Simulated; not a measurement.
# Timings for VW2C3: PBE and r²SCAN

The system is a crystal of composition VW2C3. A relaxation of cell and atoms at the r²SCAN level (6 atoms, 11×11×11 k mesh) needed 17 min, on 2 threads of an Arm Neoverse N1.

Starting cell: 6 atoms, space group Immm, edges of 5.293 Å, angles of 146.5°, 131.8° and 60°, 10.07 Å³ per atom. Relaxations of cell and atoms, computed with an electronic-structure code. Settings: an 11×11×11 k mesh; spin-polarised. Hardware for each run: 2 threads of an Arm Neoverse N1.

| Method | Basis | Relaxed volume (Å³/atom) | Gap (eV) | Net moment (μB) | Wall time |
| --- | --- | --- | --- | --- | --- |
| PBE | PAW, 420 eV | 10.03 | none | 0.00 | 5.9 min |
| r²SCAN | PAW, 500 eV | 9.96 | none | 0.63 | 17 min |

No cost ratio is given, since the runs differ in settings.

The r²SCAN run was launched with `dft run input.yaml --threads 2 --pin off --max-ram 5632MiB --backend cpu --events-out ev --progress --plain --runs-dir out`.

Each time is the wall time of a single run on a shared host, where other jobs can slow it. The times of the program are those of a development build of December 2026. With spin, its times can include a search for a lower state. Some runs may not have reached the lowest state. Results belong to these settings; their convergence is not shown here.
